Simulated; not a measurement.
# C2H3FSi: results and run times by method

C2H3FSi has 7 atoms, and is taken here as neutral and with spin multiplicity 1. A run at the CCSD(T)/def2-TZVPP level (177 basis functions) took 35 s, on 2 threads of an Arm Neoverse V2. Every run below took under a minute.

Neighbour distances: Si–C 1.64 to 1.91 Å, C–F 1.38 Å, C–H 1.08 to 1.09 Å. Single points, run with an electronic-structure code. Settings: def2-TZVPP (177 functions). Hardware for each run: 2 threads of an Arm Neoverse V2.

| Method | Energy (hartree) | Correlation energy (hartree) | HOMO–LUMO gap (eV) | Wall time | Notes |
| --- | --- | --- | --- | --- | --- |
| PBE-D4 | −466.94057 | – | – | 1.5 s |  |
| r²SCAN-D4 | −467.16103 | – | – | 3.0 s |  |
| B3LYP-D4 | −467.30807 | – | – | 1.9 s |  |
| PBE0-D4 | −466.96179 | – | 3.63 | 2.0 s |  |
| ωB97M-V | −467.19189 | – | – | 6.5 s |  |
| CCSD(T) | −466.51302 | −0.75396 | – | 35 s | 8 frozen orbitals |

On like hardware and at like settings, r²SCAN-D4 took about 2.0 times as long as PBE-D4, ωB97M-V about 4.3 times and CCSD(T) about 23 times.

The CCSD(T) run was launched with `dft run in.yaml --threads 2 --pin off --events-out ev --progress --plain --max-ram 4352MiB`.

Each time is the wall time of a single run on a shared host, where other jobs can slow it. The program was a development build of December 2026, and later builds may differ in speed. Unless noted, its times include a search for a lower state from other starts. Results belong to these settings; their convergence is not shown here.
